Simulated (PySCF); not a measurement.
What B97-2 and PBE0 cost for C7H10N2O

C7H10N2O (SMILES COc1ccnn1C1CC1) has 20 atoms, and is taken here as neutral and with spin multiplicity 1. An NMR calculation at the PBE0/pcSseg-1 level (220 basis functions) needed 78 s in PySCF, on 1 thread of an Arm Neoverse N1.

Neighbour distances include: C–O 1.34 to 1.41 Å, N–N 1.34 Å, C–N 1.32 to 1.43 Å, C–C 1.39 to 1.50 Å. NMR calculations, computed with PySCF 2.14.0 (with in-house routines). Settings: pcSseg-1 (220 functions); density fitting. Each run used 1 thread of an Arm Neoverse N1.

Method  Mean C shielding (ppm)  Mean H shielding (ppm)  HOMO–LUMO gap (eV)  Wall time  Notes
B97-2   115.4                   28.26                   6.89                78 s
PBE0    114.5                   27.95                   7.15                78 s       continuum solvent, water

No cost ratio is given, since the runs differ in settings.

Times are wall-clock times, each measured once on a shared host, where other jobs can slow it. Results belong to these settings; their convergence is not shown here.
